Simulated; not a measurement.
How long does PBE0 take for C4H9NSi2?

C4H9NSi2 (SMILES N#CC1C[SiH2]C[SiH2]1) has 16 atoms, and is taken here as neutral and with spin multiplicity 3, which need not be its ground state. A run at the PBE0/def2-SVPD level (220 basis functions) took 58 s, on 2 threads of an Intel Xeon at 2.7 GHz.

Neighbour distances include: Si–C 1.88 to 1.93 Å, C–N 1.17 Å, C–C 1.45 to 1.56 Å, Si–H 1.49 to 1.50 Å. Single point, computed with an electronic-structure code. Settings: def2-SVPD (220 functions); unrestricted. PBE0 took 58 s on 2 threads of an Intel Xeon at 2.7 GHz. Result: energy −790.53166 hartree.

Another geometry was used too. Neighbour distances include: Si–C 1.90 to 1.93 Å, C–N 1.15 Å, C–C 1.43 to 1.54 Å, Si–H 1.46 to 1.47 Å. Single point, computed with an electronic-structure code. Settings: def2-SVP (151 functions); unrestricted; no search from other starts. r²SCAN-D4 took 10 s on 2 threads of an Intel Xeon at 2.7 GHz. Result: energy −790.82844 hartree.

The PBE0/def2-SVPD run was launched with:
    dft run input.yaml --threads 2 --pin off --max-ram 5220MiB --events-out events.jsonl --progress --plain --runs-dir runs

Each time is the wall time of a single run on a shared host, where other jobs can slow it. The program was a development build of December 2026, and later builds may differ in speed. Unless noted, its times include a search for a lower state from other starts. The results hold for the settings shown, and need not be converged.
